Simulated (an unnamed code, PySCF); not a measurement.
# The cost of calculations on CH3Cl2GaO

CH3Cl2GaO (SMILES C[O][Ga]([Cl])[Cl]) has 8 atoms, and is taken here as neutral and with spin multiplicity 1. A run at the CCSD(T)/def2-TZVPP level (236 basis functions) took 1.9 min in the unnamed code, on 4 threads of an Intel Xeon Platinum 8259CL (Cascade Lake).

Neighbour distances: Ga–Cl 2.11 to 2.12 Å, Ga–O 1.76 Å, C–O 1.41 Å, C–H 1.09 to 1.10 Å. Single points, computed with the unnamed code. Hardware for each run: 4 threads of an Intel Xeon Platinum 8259CL (Cascade Lake).

| Method | Basis | Energy (hartree) | Correlation energy (hartree) | HOMO–LUMO gap (eV) | Dipole (D) | Wall time | Notes |
| --- | --- | --- | --- | --- | --- | --- | --- |
| LDA | def2-TZVPP (236 functions) | −2953.68577 | – | 4.39 | – | 1.4 s |  |
| revPBE-D4 | def2-TZVPP (236 functions) | −2960.26321 | – | 4.62 | – | 1.9 s |  |
| B97M-V | def2-TZVPP (236 functions) | −2959.96552 | – | 5.16 | – | 7.5 s |  |
| r²SCAN-D4 | def2-TZVPP (236 functions) | −2960.46756 | – | 5.16 | 1.60 | 4.2 s | also forces |
| HSE06-D4 | def2-TZVPP (236 functions) | −2959.89594 | – | 6.25 | – | 3.9 s |  |
| LC-ωPBE | def2-TZVPP (236 functions) | −2960.02462 | – | 12.19 | – | 2.7 s |  |
| PBE0-D4 | def2-TZVPP (236 functions) | −2959.91754 | – | 7.03 | – | 3.5 s |  |
| B2PLYP | def2-TZVPP (236 functions) | −2959.88954 | – | – | – | 5.5 s | 21 frozen orbitals |
| MP2 | def2-QZVPP (433 functions) | −2958.32964 | −1.31790 | – | – | 21 s | 21 frozen orbitals |
| RPA@PBE | def2-TZVPP (236 functions) | −2958.44953 | −1.58902 | – | – | 4.4 s | 21 frozen orbitals |
| CCSD(T) | def2-TZVPP (236 functions) | −2958.02159 | −1.08092 | – | – | 1.9 min | 21 frozen orbitals |

With matching settings and hardware, B2PLYP/def2-TZVPP took about 4.1 times as long as LDA/def2-TZVPP, RPA@PBE/def2-TZVPP about 3.2 times and CCSD(T)/def2-TZVPP about 83 times. No ratio to LDA/def2-TZVPP is drawn for r²SCAN-D4/def2-TZVPP or MP2/def2-QZVPP, since the runs differ in settings.

Neighbour distances: Ga–Cl 2.11 to 2.12 Å, Ga–O 1.76 Å, C–O 1.41 Å, C–H 1.09 to 1.10 Å. Single points, computed with PySCF 2.14.0. Settings: def2-TZVPP (236 functions); density fitting. Each run used 2 threads of an Intel Xeon 6975P-C (Granite Rapids).

| Method | Energy (hartree) | HOMO–LUMO gap (eV) | Dipole (D) | Notes |
| --- | --- | --- | --- | --- |
| PBE-D4 | −2959.79925 | 4.55 | 1.55 |  |
| r²SCAN-D4 | −2960.46771 | 5.15 | 1.60 |  |
| B3LYP-D4 | −2960.68719 | 6.46 | 1.56 |  |
| PBE-QIDH | −2959.31670 | – | – | 26 frozen orbitals |

The CCSD(T)/def2-TZVPP run was launched with `dft run in.yaml --threads 4 --pin off --events-out ev --progress --plain --max-ram 10444MiB`.

Each time is the wall time of a single run on a shared host, where other jobs can slow it. The unnamed code was a development build of December 2026, and later builds may differ in speed. Unless noted, its times include a search for a lower state from other starts. The results hold for the settings shown, and need not be converged.
